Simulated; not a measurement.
# MgH2OClF at 2 levels of theory: results, times and hardware

MgH2OClF has 6 atoms, and is taken here as neutral and with spin multiplicity 1. A geometry optimisation at the B3LYP/def2-mTZVP level (85 basis functions) took 31 s, on 2 threads of an Intel Xeon Platinum 8375C (Ice Lake). Every run below took under a minute.

Neighbour distances at the start: Mg–Cl 2.20 Å, Mg–O 2.00 Å, F–H 0.92 Å, O–H 0.97 Å. No bond of normal length joins MgHOCl and HF, which come within 2.26 Å. Geometry optimisation, run with an electronic-structure code. Settings: def2-mTZVP (85 functions). B3LYP took 31 s on 2 threads of an Intel Xeon Platinum 8375C (Ice Lake). Result: energy −836.83321 hartree, dipole 5.24 D.

Neighbour distances at the start: Mg–Cl 2.20 Å, Mg–O 1.98 Å, F–H 0.90 Å, O–H 0.94 Å. No bond of normal length joins MgHOCl and HF, which come within 2.26 Å. Geometry optimisation, computed with an electronic-structure code. Settings: def2-SVP (74 functions); unrestricted. HF took 28 s on 2 threads of an Arm Neoverse V2. Result: energy −834.41086 hartree, dipole 6.23 D.

The B3LYP/def2-mTZVP run was launched with `dft run input.yaml --threads 2 --pin off --max-ram 3072MiB --backend cpu --events-out ev --progress --plain --runs-dir out`.

Times are wall-clock times, each measured once on a host shared with other jobs, which makes it rough. The program was a development build of December 2026, and later builds may differ in speed. Unless noted, its times include a search for a lower state from other starts. The results hold for the settings shown, and need not be converged.
